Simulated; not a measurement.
# The cost of calculations on Nb5

Nb5 has 5 atoms, and is taken here as neutral and with spin multiplicity 2. A run at the RPA@PBE/def2-TZVP level (200 basis functions) took 13 s, on 4 threads of an Intel Xeon at 2.6 GHz, building on an earlier run.

Neighbour distances: Nb–Nb 2.45 to 3.89 Å. Single points, run with an electronic-structure code. Settings: unrestricted; no search from other starts. Each run used 4 threads of an Intel Xeon at 2.6 GHz.

| Method | Basis | Energy (hartree) | Correlation energy (hartree) | Dipole (D) | Wall time | Notes |
| --- | --- | --- | --- | --- | --- | --- |
| BLYP-D4 | def2-TZVP (200 functions) | −284.68855 | – | – | 9.5 s | core potential; started from an earlier run |
| PBE-D4 | def2-TZVP (200 functions) | −284.94694 | – | 0.50 | 8.5 s | core potential; started from an earlier run; also forces |
| r²SCAN-D4 | def2-TZVP (200 functions) | −284.90705 | – | – | 99 s | core potential; started from an earlier run |
| HF | STO-3G (135 functions) | −18579.82733 | – | – | 38 s |  |
| PBE0-D4 | def2-TZVP (200 functions) | −284.67794 | – | – | 28 s | core potential; started from an earlier run |
| B2PLYP | def2-TZVP (200 functions) | −284.32797 | – | – | 63 s | no frozen orbitals; core potential; started from an earlier run |
| MP2 | def2-TZVP (200 functions) | −283.37687 | −1.84966 | – | 19 s | no frozen orbitals; core potential; started from an earlier run |
| RPA@PBE | def2-TZVP (200 functions) | −284.17731 | −2.91055 | – | 13 s | no frozen orbitals; core potential; started from an earlier run |

No ratio to PBE-D4/def2-TZVP is drawn for the higher levels, since the runs differ in settings. ⟨S²⟩ of the unrestricted determinant reaches 7.34, against 0.75 for a pure spin state.

The RPA@PBE/def2-TZVP run was launched with `dft run in.yaml --threads 4 --pin off --events-out ev --progress --plain --max-ram 4787MiB`.

Each time is the wall time of a single run on a shared host, where other jobs can slow it. The program was a development build of December 2026, and later builds may differ in speed. Results belong to these settings; their convergence is not shown here.
